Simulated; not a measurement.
# ZrHSeCl3 at 11 levels of theory: results, times and hardware

ZrHSeCl3 (SMILES [Cl][Zr]([Cl])([Cl])[SeH]) has 6 atoms, and is taken here as neutral and with spin multiplicity 1. A run at the CCSD(T)/def2-TZVPP level (244 basis functions) finished in 6.4 min, on 4 threads of an Arm Neoverse V2. Every run below took under ten minutes.

Neighbour distances: Zr–Se 2.55 Å, Zr–Cl 2.31 to 2.32 Å, Se–H 1.48 Å. Single points, run with an electronic-structure code. Settings: core potential. Each run used 4 threads of an Arm Neoverse V2.

| Method | Basis | Energy (hartree) | Correlation energy (hartree) | HOMO–LUMO gap (eV) | Dipole (D) | Wall time | Notes |
| --- | --- | --- | --- | --- | --- | --- | --- |
| LDA | def2-TZVPP (244 functions) | −3822.16569 | – | 3.10 | – | 1.9 s |  |
| revPBE-D4 | def2-TZVPP (244 functions) | −3829.75539 | – | 3.17 | – | 3.5 s |  |
| B97M-V | def2-TZVPP (244 functions) | −3829.37412 | – | 3.64 | – | 16 s |  |
| r²SCAN-D4 | def2-TZVPP (244 functions) | −3830.08405 | – | 3.56 | 0.54 | 10 s | also forces |
| HSE06-D4 | def2-TZVPP (244 functions) | −3829.38845 | – | 4.28 | – | 7.5 s |  |
| PBE0-D4 | def2-TZVPP (244 functions) | −3829.40951 | – | 5.04 | – | 7.0 s |  |
| r²SCAN0-D4 | def2-TZVPP (244 functions) | −3830.02433 | – | 5.32 | – | 12 s |  |
| B2PLYP | def2-TZVPP (244 functions) | −3829.30250 | – | – | – | 11 s | 24 frozen orbitals |
| MP2 | def2-QZVPP (410 functions) | −3827.49295 | −1.60009 | – | – | 24 s | 24 frozen orbitals |
| RPA@PBE | def2-TZVPP (244 functions) | −3827.56694 | −1.85008 | – | – | 8.5 s | 24 frozen orbitals |
| CCSD(T) | def2-TZVPP (244 functions) | −3827.08791 | −1.28483 | – | – | 6.4 min | 24 frozen orbitals |

With matching settings and hardware, B2PLYP/def2-TZVPP took about 5.9 times as long as LDA/def2-TZVPP, RPA@PBE/def2-TZVPP about 4.6 times and CCSD(T)/def2-TZVPP about 210 times. No ratio to LDA/def2-TZVPP is drawn for r²SCAN-D4/def2-TZVPP or MP2/def2-QZVPP, since the runs differ in settings.

The CCSD(T)/def2-TZVPP run was launched with `dft run in.yaml --threads 4 --pin off --events-out ev --progress --plain --max-ram 11315MiB`.

Each time is the wall time of a single run on a shared host, where other jobs can slow it. The times of the program are those of a development build of December 2026. Unless noted, its times include a search for a lower state from other starts. The results hold for the settings shown, and need not be converged.
